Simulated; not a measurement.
# Timings for TlAlCl4: PBE and r²SCAN

The system is a periodic cell of composition TlAlCl4. A run at the r²SCAN level (24 atoms, 3×4×3 k mesh) took 5.4 min, on 1 thread of an Arm Neoverse N1. Every run below took under ten minutes.

Cell: 24 atoms, space group Pnma, edges of 10.805, 7.031 and 9.307 Å, angles of 90°, 29.46 Å³ per atom. Single points with forces and stress, run with an electronic-structure code. Settings: no spin polarisation.

| Method | Basis | k mesh | Gap (eV) | Pressure (GPa) | Largest force (eV/Å) | Wall time | Hardware | Notes |
| --- | --- | --- | --- | --- | --- | --- | --- | --- |
| PBE | PAW, 420 eV | 2×4×2 | 4.77 | 1.4 | 0.203 | 7.1 s | 4 threads, Intel Xeon 6975P-C (Granite Rapids) |  |
| r²SCAN | PAW, 500 eV | 3×4×3 | 5.29 | 0.1 | 0.057 | 5.4 min | 1 thread, Arm Neoverse N1 | also populations and field gradients |

No cost ratio is given, since the runs differ in hardware and settings.

The r²SCAN run was launched with `dft run input.yaml --threads 1 --pin off --max-ram 2560MiB --backend cpu --events-out ev --progress --plain --runs-dir out`.

Times are wall-clock times, each measured once on a shared host, where other jobs can slow it. The times of the program are those of a development build of December 2026. Gaps are read on the k mesh, which can miss the band edges. The results hold for the settings shown, and need not be converged.
